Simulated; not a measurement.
# CH2FLiS2 at 3 levels of theory: results, times and hardware

CH2FLiS2 (SMILES [F][Li-][S+]=CS) has 7 atoms, and is taken here as neutral and with spin multiplicity 1. A run at the CCSD(T)/def2-TZVP level (162 basis functions) finished in 42 s, on 2 threads of an Arm Neoverse V1.

Neighbour distances include: C–S 1.66 to 1.72 Å, Li–S 2.49 Å, Li–F 1.60 Å, S–H 1.35 Å. Single points, computed with an electronic-structure code. Each one ran with 2 threads of an Arm Neoverse V1.

| Method | Basis | Energy (hartree) | Correlation energy (hartree) | HOMO–LUMO gap (eV) | Dipole (D) | Wall time | Notes |
| --- | --- | --- | --- | --- | --- | --- | --- |
| PBE0 | def2-TZVPD (204 functions) | −942.76762 | – | 4.84 | 3.66 | 6.9 s | also forces |
| CCSD(T) | def2-TZVP (162 functions) | −941.99336 | −0.87725 | – | – | 42 s | 12 frozen orbitals |

No cost ratio is given, since the runs differ in settings.

Another geometry was used too. Neighbour distances include: C–S 1.63 to 1.70 Å, Li–S 2.49 Å, Li–F 1.56 Å, S–H 1.34 Å. Single point, run with an electronic-structure code. Settings: def2-SVP (83 functions); no search from other starts. r²SCAN-D4 took 1.5 s on 2 threads of an Arm Neoverse V1. Result: energy −942.64420 hartree.

The CCSD(T)/def2-TZVP run was launched with `dft run input.yaml --threads 2 --pin off --max-ram 4350MiB --events-out events.jsonl --progress --plain --runs-dir runs`.

Each time is the wall time of a single run on a host shared with other jobs, which makes it rough. The program was a development build of December 2026, and later builds may differ in speed. Unless noted, its times include a search for a lower state from other starts. The results hold for the settings shown, and need not be converged.
